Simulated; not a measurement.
# What r²SCAN and CCSD(T) cost for C2H10GeOSi2

C2H10GeOSi2 (SMILES C1[CH2][GeH2][SiH2]O[SiH2]1) has 16 atoms, and is taken here as neutral and with spin multiplicity 1. A run at the CCSD(T)/def2-SVP level (160 basis functions) finished in 48 s, on 4 threads of an Arm Neoverse V1.

Neighbour distances include: Ge–Si 2.41 Å, Ge–C 2.00 Å, Si–O 1.67 Å, Si–C 1.89 Å. Single points, run with an electronic-structure code. Each run used 4 threads of an Arm Neoverse V1.
- MP2 (def2-TZVPP, 365 functions; 22 frozen orbitals): 13 s; energy −2810.92211 hartree, correlation energy −1.08315 hartree
- CCSD(T) (def2-SVP, 160 functions; 22 frozen orbitals): 48 s; energy −2810.16429 hartree, correlation energy −0.98368 hartree

No ratio is drawn from the two times, since the runs differ in settings.

Another geometry was used too. Neighbour distances include: Ge–Si 2.34 Å, Ge–C 1.99 Å, Si–O 1.63 Å, Si–C 1.90 Å. Single point, computed with an electronic-structure code. Settings: def2-SVP (160 functions); no search from other starts. r²SCAN-D4 took 3.0 s on 4 threads of an Arm Neoverse V1. Result: energy −2812.81480 hartree.

The CCSD(T)/def2-SVP run was launched with `dft run input.yaml --threads 4 --pin off --max-ram 7830MiB --events-out events.jsonl --progress --plain --runs-dir runs`.

Each time is the wall time of a single run on a host shared with other jobs, which makes it rough. The times of the program are those of a development build of December 2026. Unless noted, its times include a search for a lower state from other starts. The results hold for the settings shown, and need not be converged.
